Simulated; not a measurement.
# How long does HSE06 take for MgSiN2?

The system is a crystal of composition MgSiN2. A run at the HSE06 level (4 atoms, 6×6×4 k mesh) finished in 15 s, on 2 threads of an Arm Neoverse V1. Every run below took under a minute.

Cell: 4 atoms, space group P4/mmm, edges of 2.931, 2.931 and 3.898 Å, angles of 90°, 8.37 Å³ per atom. Single points with forces and stress, computed with an electronic-structure code. Settings: no spin polarisation. Each run used 2 threads of an Arm Neoverse V1.
- PBE (plane waves to 420 eV with PAW; 8×8×6 mesh; also bands on a path and fields on a grid): 1.9 s; no gap, pressure 7.0 GPa
- r²SCAN (plane waves to 500 eV with PAW; 8×8×6 mesh; also bands on a path): 3.6 s; no gap, pressure 0.0 GPa
- HSE06 (plane waves to 420 eV with PAW; 6×6×4 mesh; also fields on a grid): 15 s; no gap, pressure −2.8 GPa

No ratio to PBE is drawn for r²SCAN or HSE06, since the runs differ in settings.

Starting cell: 4 atoms, space group P4/mmm, edges of 2.961, 2.961 and 3.947 Å, angles of 90°, 8.65 Å³ per atom. Relaxation of cell and atoms, run with an electronic-structure code. Further output: fields on a grid. Settings: plane waves to 500 eV with PAW; an 8×8×6 k mesh; no spin polarisation. r²SCAN took 14 s on 2 threads of an Arm Neoverse V1. Result: relaxed volume 8.37 Å³/atom, no gap.

The HSE06 run was launched with `dft run input.yaml --threads 2 --pin off --max-ram 2211MiB --backend cpu --events-out ev --progress --plain --runs-dir out`.

Times are wall-clock times, each measured once on a shared host, where other jobs can slow it. The times of the program are those of a development build of December 2026. The results hold for the settings shown, and need not be converged.
